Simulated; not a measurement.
# What PBE and PBE0 cost for InSi19H28

InSi19H28 has 48 atoms, and is taken here as neutral and with spin multiplicity 2. A run at the PBE0-D4/def2-SVP level (508 basis functions) took 13 s, on one NVIDIA H100 GPU and 2 threads of an AMD EPYC 7R13 (Zen 3). Every run below took under a minute.

Neighbour distances: In–Si 2.59 to 2.62 Å, Si–Si 2.34 to 2.36 Å, Si–H 1.50 to 1.51 Å. Single points, computed with an electronic-structure code. Settings: def2-SVP (508 functions); unrestricted; no search from other starts; density fitting; core potential. Each one ran with one NVIDIA H100 GPU and 2 threads of an AMD EPYC 7R13 (Zen 3).

| Method | Energy (hartree) | Wall time | Notes |
| --- | --- | --- | --- |
| PBE-D4 | −5703.02164 | 12 s | started from an earlier run |
| revPBE-D4 | −5704.89287 | 9.6 s | started from an earlier run |
| PBE0-D4 | −5703.58468 | 13 s |  |

No ratio to PBE-D4 is drawn for PBE0-D4, since the runs differ in settings.

The PBE0-D4 run was launched with `dft run in.yaml --threads 2 --pin off --events-out ev --progress --plain --max-ram 22528MiB --backend cuda --devices 0, --max-vram 18GiB`.

Times are wall-clock times, each measured once on a host shared with other jobs, which makes it rough. Other jobs may have used the GPU too. The times of the program are those of a development build of December 2026. The results hold for the settings shown, and need not be converged.
